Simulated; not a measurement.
# Al7As7: results and run times by method

Al7As7 has 14 atoms, and is taken here with a charge of −1 and with spin multiplicity 2. A run at the PBE0-D4/def2-TZVP level (595 basis functions) took 13 s, on one NVIDIA H100 GPU and 2 threads of an AMD EPYC 7R13 (Zen 3).

Neighbour distances: As–As 2.65 Å, Al–As 2.35 to 2.56 Å, Al–Al 2.64 to 2.90 Å. Single points, computed with an electronic-structure code. Settings: def2-TZVP (595 functions); unrestricted; no search from other starts; density fitting. Each one ran with one NVIDIA H100 GPU and 2 threads of an AMD EPYC 7R13 (Zen 3).

| Method | Energy (hartree) | Wall time | Notes |
| --- | --- | --- | --- |
| PBE-D4 | −17345.55856 | 9.5 s | started from an earlier run |
| LC-ωPBE | −17345.92554 | 17 s | started from an earlier run |
| PBE0-D4 | −17346.13629 | 13 s |  |

No ratio to PBE-D4 is drawn for LC-ωPBE or PBE0-D4, because of different settings or a start from an earlier run.

The PBE0-D4 run was launched with `dft run in.yaml --threads 2 --pin off --events-out ev --progress --plain --max-ram 32768MiB --backend cuda --devices 0, --max-vram 18GiB`.

Times are wall-clock times, each measured once on a shared host, where other jobs can slow it. Other jobs may have used the GPU too. The times of the program are those of a development build of December 2026. The results hold for the settings shown, and need not be converged.
